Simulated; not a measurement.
# The cost of calculations on Si2NH7S

Si2NH7S (SMILES N[SiH2][SiH2]S) has 11 atoms, and is taken here as neutral and with spin multiplicity 1. A run at the CCSD(T)/def2-TZVPP level (255 basis functions) needed 69 s, on 4 threads of an AMD EPYC 7B13 (Zen 3). Every run below took under five minutes.

Neighbour distances include: Si–S 2.15 Å, Si–Si 2.34 Å, Si–N 1.72 Å, S–H 1.34 Å. Single points, computed with an electronic-structure code. Each run used 4 threads of an AMD EPYC 7B13 (Zen 3).

| Method | Basis | Energy (hartree) | Correlation energy (hartree) | HOMO–LUMO gap (eV) | Dipole (D) | Wall time | Notes |
| --- | --- | --- | --- | --- | --- | --- | --- |
| LDA | def2-TZVPP (255 functions) | −1032.05282 | – | 4.63 | – | 1.2 s |  |
| revPBE-D4 | def2-TZVPP (255 functions) | −1036.05878 | – | 4.79 | – | 1.7 s |  |
| B97M-V | def2-TZVPP (255 functions) | −1035.98864 | – | 5.28 | – | 6.5 s |  |
| r²SCAN-D4 | def2-TZVPP (255 functions) | −1036.13546 | – | 5.36 | 0.79 | 3.6 s | also forces |
| HSE06-D4 | def2-TZVPP (255 functions) | −1035.77984 | – | 6.12 | – | 2.9 s |  |
| PBE0-D4 | def2-TZVPP (255 functions) | −1035.80441 | – | 6.89 | – | 2.7 s |  |
| r²SCANh-D4 | def2-TZVPP (255 functions) | −1036.12829 | – | 6.14 | – | 4.0 s |  |
| B2PLYP | def2-TZVPP (255 functions) | −1035.82749 | – | – | – | 4.3 s | 16 frozen orbitals |
| MP2 | def2-QZVPP (477 functions) | −1034.76269 | −0.69558 | – | – | 16 s | 16 frozen orbitals |
| RPA@PBE | def2-TZVPP (255 functions) | −1035.12557 | −1.14796 | – | – | 3.7 s | 16 frozen orbitals |
| CCSD(T) | def2-TZVPP (255 functions) | −1034.76944 | −0.73464 | – | – | 69 s | 16 frozen orbitals |

On like hardware and at like settings, B2PLYP/def2-TZVPP took about 3.6 times as long as LDA/def2-TZVPP, RPA@PBE/def2-TZVPP about 3.1 times and CCSD(T)/def2-TZVPP about 57 times. No ratio to LDA/def2-TZVPP is drawn for r²SCAN-D4/def2-TZVPP or MP2/def2-QZVPP, since the runs differ in settings.

The CCSD(T)/def2-TZVPP run was launched with `dft run in.yaml --threads 4 --pin off --events-out ev --progress --plain --max-ram 10444MiB`.

Each time is the wall time of a single run on a shared host, where other jobs can slow it. The times of the program are those of a development build of December 2026. Unless noted, its times include a search for a lower state from other starts. The results hold for the settings shown, and need not be converged.
